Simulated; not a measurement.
CH7FSi2 at 11 levels of theory: results, times and hardware

CH7FSi2 (SMILES FC([SiH3])[SiH3]) has 11 atoms, and is taken here as neutral and with spin multiplicity 1. A run at the CCSD(T)/def2-TZVPP level (244 basis functions) needed 60 s, on 4 threads of an AMD EPYC 7B13 (Zen 3).

Neighbour distances: Si–C 1.89 Å, C–F 1.41 Å, Si–H 1.48 to 1.49 Å, C–H 1.10 Å. Single points, computed with an electronic-structure code. Each one ran with 4 threads of an AMD EPYC 7B13 (Zen 3).

Method     Basis                        Energy (hartree)  Correlation energy (hartree)  HOMO–LUMO gap (eV)  Dipole (D)  Wall time  Notes
LDA        def2-TZVPP (244 functions)   −717.81385        –                             6.06                –           1.0 s
revPBE-D4  def2-TZVPP (244 functions)   −721.04646        –                             6.20                –           1.5 s
B97M-V     def2-TZVPP (244 functions)   −721.00771        –                             6.77                –           6.0 s
r²SCAN-D4  def2-TZVPP (244 functions)   −721.07211        –                             6.79                1.31        3.6 s      also forces
HSE06-D4   def2-TZVPP (244 functions)   −720.78416        –                             7.68                –           2.7 s
LC-ωPBE    def2-TZVPP (244 functions)   −720.93644        –                             13.25               –           2.1 s
PBE0-D4    def2-TZVPP (244 functions)   −720.80495        –                             8.45                –           2.5 s
PBE-QIDH   def2-TZVPP (244 functions)   −720.61095        –                             –                   –           3.8 s      12 frozen orbitals
MP2        aug-pcseg-2 (353 functions)  −719.96697        −0.67278                      –                   –           20 s       12 frozen orbitals; also forces
RPA@PBE    def2-TZVPP (244 functions)   −720.43084        −1.18844                      –                   –           3.7 s      12 frozen orbitals
CCSD(T)    def2-TZVPP (244 functions)   −720.05858        −0.75572                      –                   –           60 s       12 frozen orbitals

At the same numerical settings on the same kind of machine, PBE-QIDH/def2-TZVPP took about 3.8 times as long as LDA/def2-TZVPP, RPA@PBE/def2-TZVPP about 3.7 times and CCSD(T)/def2-TZVPP about 60 times. No ratio to LDA/def2-TZVPP is drawn for r²SCAN-D4/def2-TZVPP or MP2/aug-pcseg-2, since the runs differ in settings.

The CCSD(T)/def2-TZVPP run was launched with:
    dft run in.yaml --threads 4 --pin off --events-out ev --progress --plain --max-ram 10444MiB

Each time is the wall time of a single run on a host shared with other jobs, which makes it rough. The times of the program are those of a development build of December 2026. Unless noted, its times include a search for a lower state from other starts. The results hold for the settings shown, and need not be converged.
